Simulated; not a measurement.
# C2H7ClGe: results and run times by method

C2H7ClGe (SMILES C[CH](Cl)[GeH3]) has 11 atoms, and is taken here as neutral and with spin multiplicity 1. A run at the CCSD(T)/def2-TZVPP level (250 basis functions) needed 2.4 min, on 4 threads of an Arm Neoverse V2. Every run below took under five minutes.

Neighbour distances include: Ge–C 1.97 Å, C–Cl 1.80 Å, C–C 1.51 Å, Ge–H 1.53 to 1.54 Å. Single points, run with an electronic-structure code. Each run used 4 threads of an Arm Neoverse V2.

| Method | Basis | Energy (hartree) | Correlation energy (hartree) | HOMO–LUMO gap (eV) | Dipole (D) | Wall time | Notes |
| --- | --- | --- | --- | --- | --- | --- | --- |
| PBE-D4 | def2-TZVPP (250 functions) | −2617.04730 | – | 5.93 | 1.71 | 2.3 s | also forces |
| r²SCAN-D4 | def2-TZVPP (250 functions) | −2617.57388 | – | 6.49 | 1.83 | 4.5 s | also forces |
| PBE0-D4 | def2-TZVPP (250 functions) | −2617.15611 | – | 8.17 | – | 2.9 s |  |
| ωB97M-V | def2-TZVPP (250 functions) | −2617.46702 | – | 12.13 | 1.79 | 11 s | also forces |
| ωB97X-V | def2-TZVPP (250 functions) | −2617.38490 | – | 12.56 | – | 7.5 s |  |
| B2PLYP | def2-TZVPP (250 functions) | −2617.08303 | – | – | – | 4.9 s | 16 frozen orbitals |
| MP2 | def2-QZVPP (483 functions) | −2615.88479 | −1.11604 | – | – | 23 s | 16 frozen orbitals |
| CCSD(T) | def2-TZVPP (250 functions) | −2615.60172 | −0.89165 | – | – | 2.4 min | 16 frozen orbitals |

At the same numerical settings on the same kind of machine, r²SCAN-D4/def2-TZVPP took about 1.9 times as long as PBE-D4/def2-TZVPP, and ωB97M-V/def2-TZVPP about 4.5 times. No ratio to PBE-D4/def2-TZVPP is drawn for the other higher levels, since the runs differ in settings.

The CCSD(T)/def2-TZVPP run was launched with `dft run in.yaml --threads 4 --pin off --events-out ev --progress --plain --max-ram 10444MiB`.

Each time is the wall time of a single run on a shared host, where other jobs can slow it. The program was a development build of December 2026, and later builds may differ in speed. Unless noted, its times include a search for a lower state from other starts. Results belong to these settings; their convergence is not shown here.
